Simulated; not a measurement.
What PBE and CCSD(T) cost for Sn3Te2

Sn3Te2 has 5 atoms, and is taken here as neutral and with spin multiplicity 5, which need not be its ground state. A run at the CCSD(T)/def2-SVP level (130 basis functions) took 86 s, on 4 threads of an Arm Neoverse V2, building on an earlier run.

Neighbour distances: Sn–Te 2.98 to 3.06 Å, Sn–Sn 3.12 Å. Single points, run with an electronic-structure code. Settings: unrestricted; no search from other starts; core potential; started from an earlier run. Each run used 4 threads of an Arm Neoverse V2.

Method     Basis                      Energy (hartree)  Correlation energy (hartree)  Wall time  Notes
BLYP-D4    def2-TZVP (250 functions)  −1178.84301       –                             12 s
PBE-D4     def2-TZVP (250 functions)  −1179.07798       –                             12 s
r²SCAN-D4  def2-TZVP (250 functions)  −1179.52383       –                             26 s
PBE0-D4    def2-TZVP (250 functions)  −1179.12005       –                             36 s
B2PLYP     def2-TZVP (250 functions)  −1178.08244       –                             38 s       20 frozen orbitals
MP2        def2-TZVP (250 functions)  −1175.99407       −1.84407                      33 s       20 frozen orbitals
CCSD(T)    def2-SVP (130 functions)   −1174.67297       −0.56254                      86 s       20 frozen orbitals

No ratio to PBE-D4/def2-TZVP is drawn for the higher levels, because of different settings or a start from an earlier run.

The CCSD(T)/def2-SVP run was launched with:
    dft run in.yaml --threads 4 --pin off --events-out ev --progress --plain --max-ram 4787MiB

Each time is the wall time of a single run on a shared host, where other jobs can slow it. The times of the program are those of a development build of December 2026. Results belong to these settings; their convergence is not shown here.
